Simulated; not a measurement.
# What PBEsol and HSE06 cost for Ga12As12

The system is a slab of composition Ga12As12. A run at the HSE06 level (24 atoms, 4×4×1 k mesh) took 41 s, on one NVIDIA H100 GPU and 4 threads of an AMD EPYC 7R13 (Zen 3). Every run below took under five minutes.

Cell: 24 atoms, edges of 6.570, 6.911 and 23.975 Å, angles of 90°. Single points, run with an electronic-structure code. Settings: plane waves to 420 eV with PAW (an earlier set); no spin polarisation. Each one ran with one NVIDIA H100 GPU and 4 threads of an AMD EPYC 7R13 (Zen 3).

| Method | k mesh | Gap (eV) | Largest force (eV/Å) | Wall time | Notes |
| --- | --- | --- | --- | --- | --- |
| PBEsol | 6×6×1 | 1.15 | 0.012 | 4.5 s | also forces |
| HSE06 | 4×4×1 | 1.95 | – | 41 s |  |

No ratio is drawn from the two times, since the runs differ in settings.

Another structure of this composition, at the start: 24 atoms, edges of 6.555, 6.895 and 23.952 Å, angles of 90°. Relaxation of the atoms, run with an electronic-structure code. Settings: plane waves to 500 eV with PAW (an earlier set); a 4×4×1 k mesh; no spin polarisation. r²SCAN+rVV10 took 95 s on one NVIDIA H100 GPU and 2 threads of an AMD EPYC 7R13 (Zen 3). Result: gap 1.61 eV.

Times are wall-clock times, each measured once on a host shared with other jobs, which makes it rough. Other jobs may have used the GPU too. The times of the program are those of a development build of December 2026. Gaps lie between the cell's highest filled and lowest empty level on the k mesh. Results belong to these settings; their convergence is not shown here.
